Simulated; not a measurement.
# Hf3GeO8: results and run times by method

The system is a periodic cell of composition Hf3GeO8. A run at the HSE06 level (12 atoms, 4×4×4 k mesh) took 4.0 min, on 8 threads of an Arm Neoverse N1. Every run below took under five minutes.

Cell: 12 atoms, space group P1, edges of 5.302, 5.005 and 5.038 Å, angles of 87.3°, 97.4° and 88.7°, 11.03 Å³ per atom. Single points with forces and stress, computed with an electronic-structure code. Settings: no spin polarisation. Each run used 8 threads of an Arm Neoverse N1.

| Method | Basis | k mesh | Gap (eV) | Pressure (GPa) | Largest force (eV/Å) | Wall time |
| --- | --- | --- | --- | --- | --- | --- |
| PBEsol | PAW, 420 eV | 8×8×8 | 4.04 | 0.0 | 0.001 | 94 s |
| r²SCAN | PAW, 500 eV | 4×6×6 | 4.69 | 0.9 | 0.320 | 55 s |
| HSE06 | PAW, 420 eV | 4×4×4 | 5.81 | 0.7 | 0.387 | 4.0 min |

No ratio to PBEsol is drawn for r²SCAN or HSE06, since the runs differ in settings.

Starting cell: 12 atoms, space group P1, edges of 5.219, 5.005 and 5.033 Å, angles of 90°, 10.96 Å³ per atom. Relaxations of cell and atoms, run with an electronic-structure code. Settings: a 4×4×4 k mesh; no spin polarisation.

| Method | Basis | Relaxed volume (Å³/atom) | Gap (eV) | Wall time | Hardware |
| --- | --- | --- | --- | --- | --- |
| PBE | PAW (an earlier set), 420 eV | 11.45 | 4.04 | 85 s | 8 threads, Intel Xeon Platinum 8259CL (Cascade Lake) |
| r²SCAN | PAW (an earlier set), 500 eV | 11.11 | 4.83 | 73 s | 8 threads, Intel Xeon 6975P-C (Granite Rapids) |

No ratio is drawn from the two times, since the runs differ in hardware and settings.

The HSE06 run was launched with `dft run input.yaml --threads 8 --pin off --max-ram 22528MiB --backend cpu --events-out ev --progress --plain --runs-dir out`.

Times are wall-clock times, each measured once on a host shared with other jobs, which makes it rough. The program was a development build of December 2026, and later builds may differ in speed. Gaps are read on the k mesh, which can miss the band edges. The results hold for the settings shown, and need not be converged.
